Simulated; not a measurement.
# Ca32SiF63: results and run times by method

The system is a supercell of composition Ca32SiF63 with a charge of −1 per cell. A run at the HSE06 level (96 atoms, 1×1×1 shifted k mesh) finished in 70 s, on one NVIDIA GB200 GPU and 8 threads of an Arm Neoverse V2. Every run below took under five minutes.

Cell: 96 atoms, edges of 10.843 Å, angles of 90°, 13.28 Å³ per atom. Single point with forces, populations and analysis of states, computed with an electronic-structure code. Settings: plane waves to 420 eV with PAW; a 1×1×1 shifted k mesh; spin-polarised; symmetry off. HSE06 took 70 s on one NVIDIA GB200 GPU and 8 threads of an Arm Neoverse V2. Result: gap 1.48 eV, largest force 0.095 eV/Å, net moment 2.00 μB.

Starting cell: 96 atoms, edges of 10.843 Å, angles of 90°, 13.28 Å³ per atom. Its atoms' positions may differ from those above. Relaxation of the atoms, computed with an electronic-structure code. Further output: populations. Settings: plane waves to 420 eV with PAW; a 1×1×1 shifted k mesh; spin-polarised; symmetry off. PBEsol took 11 s on one NVIDIA GB200 GPU and 8 threads of an Arm Neoverse V2. Result: gap 0.38 eV, net moment 2.00 μB.

The HSE06 run was launched with `dft run in.yaml --threads 8 --pin off --max-ram 118750MiB --runs-dir r --events-out ev --progress --plain --backend cuda --devices 0, --max-vram 170GiB`.

Times are wall-clock times, each measured once on a host shared with other jobs, which makes it rough. Other jobs may have used the GPU too. The times of the program are those of a development build of December 2026. With spin, its times can include a search for a lower state. Gaps lie between the cell's highest filled and lowest empty level on the k mesh. Results belong to these settings; their convergence is not shown here.
